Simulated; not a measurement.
# How long does B3LYP take for AsNH3?

AsNH3 (SMILES N[AsH]) has 5 atoms, and is taken here as neutral and with spin multiplicity 2. A geometry optimisation at the B3LYP/def2-SVP level (61 basis functions) needed 11 s, on 1 thread of an Intel Xeon Platinum 8488C (Sapphire Rapids). Every run below took under a minute.

Neighbour distances at the start: As–N 1.83 Å, As–H 1.51 Å, N–H 1.01 Å. Geometry optimisations, run with an electronic-structure code. Settings: unrestricted.

| Method | Basis | Energy (hartree) | Dipole (D) | Wall time | Hardware |
| --- | --- | --- | --- | --- | --- |
| PBE | def2-TZVP (97 functions) | −2292.02415 | 1.55 | 11 s | 2 threads, Arm Neoverse V1 |
| B3LYP | def2-SVP (61 functions) | −2292.12512 | 1.59 | 11 s | 1 thread, Intel Xeon Platinum 8488C (Sapphire Rapids) |

No cost ratio is given, since the runs differ in hardware and settings.

The B3LYP/def2-SVP run was launched with `dft run input.yaml --threads 1 --pin off --max-ram 2048MiB --backend cpu --events-out ev --progress --plain --runs-dir out`.

Times are wall-clock times, each measured once on a host shared with other jobs, which makes it rough. The times of the program are those of a development build of December 2026. Unless noted, its times include a search for a lower state from other starts. Results belong to these settings; their convergence is not shown here.
